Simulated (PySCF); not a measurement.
# Timings for C7H8FN: KT2, PBE0 and more

C7H8FN (SMILES C#CC1CC(F)CC=N1) has 17 atoms, and is taken here as neutral and with spin multiplicity 1. An NMR calculation at the PBE0/pcSseg-1 level (193 basis functions) needed 23 s in PySCF, on 1 thread of an Arm Neoverse V2. Every run below took under a minute.

Neighbour distances: C–F 1.38 Å, C–N 1.25 to 1.44 Å, C–C 1.20 to 1.54 Å, C–H 1.05 to 1.10 Å. NMR calculations with field gradients, run with PySCF 2.14.0 (with in-house routines). Settings: pcSseg-1 (193 functions); density fitting. Each one ran with 1 thread of an Arm Neoverse V2.

| Method | Mean C shielding (ppm) | Mean H shielding (ppm) | HOMO–LUMO gap (eV) | Wall time | Notes |
| --- | --- | --- | --- | --- | --- |
| KT2 | 109.0 | 27.86 | 4.80 | 23 s | continuum solvent, acetonitrile; also a triplet excitation |
| PBE0 | 107.8 | 28.21 | 7.00 | 23 s |  |
| WP04 | 97.2 | 28.59 | 5.93 | 23 s |  |
| X3LYP | 102.4 | 28.33 | 6.67 | 23 s |  |

No ratio to KT2 is drawn for PBE0, WP04 or X3LYP, since the runs differ in settings.

Times are wall-clock times, each measured once on a shared host, where other jobs can slow it. The results hold for the settings shown, and need not be converged.
